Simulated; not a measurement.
What PBE and CCSD(T) cost for H2TeO

H2TeO has 4 atoms, and is taken here as neutral and with spin multiplicity 1. A run at the CCSD(T)/def2-TZVPP level (109 basis functions) took 3.8 s, on 2 threads of an Intel Xeon 6975P-C (Granite Rapids). Every run below took under ten seconds.

Neighbour distances: Te–O 1.80 Å, Te–H 1.70 Å. Single points, run with an electronic-structure code. Settings: def2-TZVPP (109 functions); core potential. Each one ran with 2 threads of an Intel Xeon 6975P-C (Granite Rapids).

Method     Energy (hartree)  Correlation energy (hartree)  HOMO–LUMO gap (eV)  Wall time  Notes
PBE-D4     −344.32750        –                             –                   0.75 s
r²SCAN-D4  −344.47457        –                             –                   1.1 s
B3LYP-D4   −344.50007        –                             –                   0.90 s
PBE0-D4    −344.33302        –                             6.13                0.80 s
ωB97M-V    −344.34207        –                             –                   2.0 s
CCSD(T)    −343.69514        −0.73267                      –                   3.8 s      5 frozen orbitals

On like hardware and at like settings, ωB97M-V took about 1.7 times as long as r²SCAN-D4, and CCSD(T) about 3.3 times. No ratio to r²SCAN-D4 is drawn for B3LYP-D4 or PBE0-D4, because of a very short run.

The CCSD(T) run was launched with:
    dft run in.yaml --threads 2 --pin off --events-out ev --progress --plain --max-ram 4352MiB

Times are wall-clock times, each measured once on a shared host, where other jobs can slow it. The program was a development build of December 2026, and later builds may differ in speed. Unless noted, its times include a search for a lower state from other starts. Results belong to these settings; their convergence is not shown here.
